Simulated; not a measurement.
# How long does CCSD(T) take for CH13NSi9?

CH13NSi9 has 24 atoms, and is taken here as neutral and with spin multiplicity 1. A run at the CCSD(T)/def2-TZVPP level needed 2.5 min, on one NVIDIA H100 GPU and 4 threads of an AMD EPYC 7R13 (Zen 3).

Neighbour distances: Si–Si 2.35 to 2.37 Å, Si–C 1.85 Å, C–N 1.16 Å, Si–H 1.49 to 1.50 Å. Single points, run with an electronic-structure code. Settings: def2-TZVPP. Each one ran with one NVIDIA H100 GPU and 4 threads of an AMD EPYC 7R13 (Zen 3).

| Method | Energy (hartree) | Dipole (D) | Wall time | Notes |
| --- | --- | --- | --- | --- |
| LDA | −2695.02339 | 4.46 | 6.9 s | also forces |
| PBE-D4 | −2704.88108 | 4.28 | 5.5 s | also forces |
| B97M-V | −2705.64210 | 4.02 | 5.4 s | also forces |
| r²SCAN-D4 | −2706.02355 | 4.34 | 5.1 s | also forces |
| B3LYP-D4 | −2706.53502 | 4.33 | 5.1 s | also forces |
| PBE0-D4 | −2705.13738 | 4.34 | 4.4 s | also forces |
| ωB97M-V | −2706.05030 | 4.27 | 7.5 s | also forces |
| PBE-QIDH | −2704.30486 | – | 7.0 s |  |
| MP2 | −2701.86248 | – | 4.8 s |  |
| CCSD(T) | −2702.07714 | – | 2.5 min |  |

No ratio to PBE-D4 is drawn for the higher levels, because of different settings or a GPU on a shared host.

Times are wall-clock times, each measured once on a host shared with other jobs, which makes it rough. Other jobs may have used the GPU too. The times of the program are those of a development build of December 2026. Unless noted, its times include a search for a lower state from other starts. The results hold for the settings shown, and need not be converged.
